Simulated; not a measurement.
# K7Ta8CO24: results and run times by method

The system is a supercell of composition K7Ta8CO24 with a charge of +1 per cell. A run at the HSE06 level (40 atoms, 1×1×1 shifted k mesh) took 69 s, on 7 threads of an Arm Neoverse V2. Every run below took under five minutes.

Starting cell: 40 atoms, edges of 7.971 Å, angles of 90°, 12.66 Å³ per atom. Relaxation of the atoms, run with an electronic-structure code. Further output: populations. Settings: plane waves to 420 eV with PAW; a 1×1×1 shifted k mesh; no spin polarisation; symmetry off. PBEsol took 53 s on 7 threads of an Arm Neoverse V2. Result: gap 2.11 eV.

Cell: 40 atoms, edges of 7.971 Å, angles of 90°, 12.66 Å³ per atom. Its atoms' positions may differ from those above. Single point with forces, populations and analysis of states, computed with an electronic-structure code. Settings: plane waves to 420 eV with PAW; a 1×1×1 shifted k mesh; no spin polarisation; symmetry off. HSE06 took 69 s on 7 threads of an Arm Neoverse V2. Result: gap 3.70 eV, largest force 0.470 eV/Å.

The HSE06 run was launched with `dft run in.yaml --threads 7 --pin off --max-ram 13300MiB --runs-dir r --events-out ev --progress --plain`.

Times are wall-clock times, each measured once on a shared host, where other jobs can slow it. The program was a development build of December 2026, and later builds may differ in speed. Gaps lie between the cell's highest filled and lowest empty level on the k mesh. The 1×1×1 mesh is coarse, and a denser one would cost more. Results belong to these settings; their convergence is not shown here.
